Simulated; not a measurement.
# The cost of calculations on C6H8OS

C6H8OS (SMILES O=C1CCC(=S)CC1) has 16 atoms, and is taken here as neutral and with spin multiplicity 1. A run at the CCSD(T)/def2-SVP level (156 basis functions) took 45 s, on 4 threads of an Arm Neoverse V1. Every run below took under a minute.

Neighbour distances: C–S 1.62 Å, C–O 1.21 Å, C–C 1.51 to 1.53 Å, C–H 1.10 to 1.11 Å. Single points, run with an electronic-structure code. Each run used 4 threads of an Arm Neoverse V1.

| Method | Basis | Energy (hartree) | Correlation energy (hartree) | Wall time | Notes |
| --- | --- | --- | --- | --- | --- |
| MP2 | def2-TZVPP (371 functions) | −705.75115 | −1.37885 | 14 s | 12 frozen orbitals |
| CCSD(T) | def2-SVP (156 functions) | −705.11682 | −1.22714 | 45 s | 12 frozen orbitals |

No ratio is drawn from the two times, since the runs differ in settings.

Another geometry was used too. Neighbour distances: C–S 1.62 Å, C–O 1.20 Å, C–C 1.49 to 1.53 Å, C–H 1.09 to 1.10 Å. Single point, run with an electronic-structure code. Settings: def2-SVP (156 functions); no search from other starts. r²SCAN-D4 took 2.3 s on 4 threads of an Arm Neoverse V1. Result: energy −706.30346 hartree.

The CCSD(T)/def2-SVP run was launched with `dft run input.yaml --threads 4 --pin off --max-ram 7830MiB --events-out events.jsonl --progress --plain --runs-dir runs`.

Each time is the wall time of a single run on a shared host, where other jobs can slow it. The times of the program are those of a development build of December 2026. Unless noted, its times include a search for a lower state from other starts. Results belong to these settings; their convergence is not shown here.
